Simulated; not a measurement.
# How long does CCSD(T) take for C2H8AlNS?

C2H8AlNS has 13 atoms, and is taken here as neutral and with spin multiplicity 1. A run at the CCSD(T)/def2-TZVPP level (289 basis functions) needed 3.7 min, on 4 threads of an Arm Neoverse V1. Every run below took under five minutes.

Neighbour distances include: Al–S 2.41 Å, C–S 1.83 to 1.85 Å, Al–C 1.96 Å, C–N 1.43 Å. Single points, computed with an electronic-structure code. Hardware for each run: 4 threads of an Arm Neoverse V1.

| Method | Basis | Energy (hartree) | Correlation energy (hartree) | HOMO–LUMO gap (eV) | Dipole (D) | Wall time | Notes |
| --- | --- | --- | --- | --- | --- | --- | --- |
| PBE-D4 | def2-TZVPP (289 functions) | −775.97748 | – | 4.65 | 3.04 | 3.3 s | also forces |
| r²SCAN-D4 | def2-TZVPP (289 functions) | −776.32411 | – | 5.19 | 3.09 | 6.5 s | also forces |
| B3LYP-D4 | def2-TZVPP (289 functions) | −776.52019 | – | 6.17 | 2.98 | 6.5 s | also forces |
| PBE0-D4 | def2-TZVPP (289 functions) | −776.04967 | – | 6.59 | – | 4.1 s |  |
| ωB97X-V | def2-TZVPP (289 functions) | −776.31745 | – | 10.72 | – | 11 s |  |
| B2PLYP | def2-TZVPP (289 functions) | −776.08742 | – | – | – | 7.5 s | 13 frozen orbitals |
| MP2 | def2-QZVPP (551 functions) | −775.25450 | −0.89048 | – | – | 32 s | 13 frozen orbitals |
| CCSD(T) | def2-TZVPP (289 functions) | −775.26237 | −0.92331 | – | – | 3.7 min | 13 frozen orbitals |

At the same numerical settings on the same kind of machine, r²SCAN-D4/def2-TZVPP took about 2.0 times as long as PBE-D4/def2-TZVPP, and B3LYP-D4/def2-TZVPP about 2.0 times. No ratio to PBE-D4/def2-TZVPP is drawn for the other higher levels, since the runs differ in settings.

The CCSD(T)/def2-TZVPP run was launched with `dft run in.yaml --threads 4 --pin off --events-out ev --progress --plain --max-ram 10444MiB`.

Each time is the wall time of a single run on a shared host, where other jobs can slow it. The program was a development build of December 2026, and later builds may differ in speed. Unless noted, its times include a search for a lower state from other starts. Results belong to these settings; their convergence is not shown here.
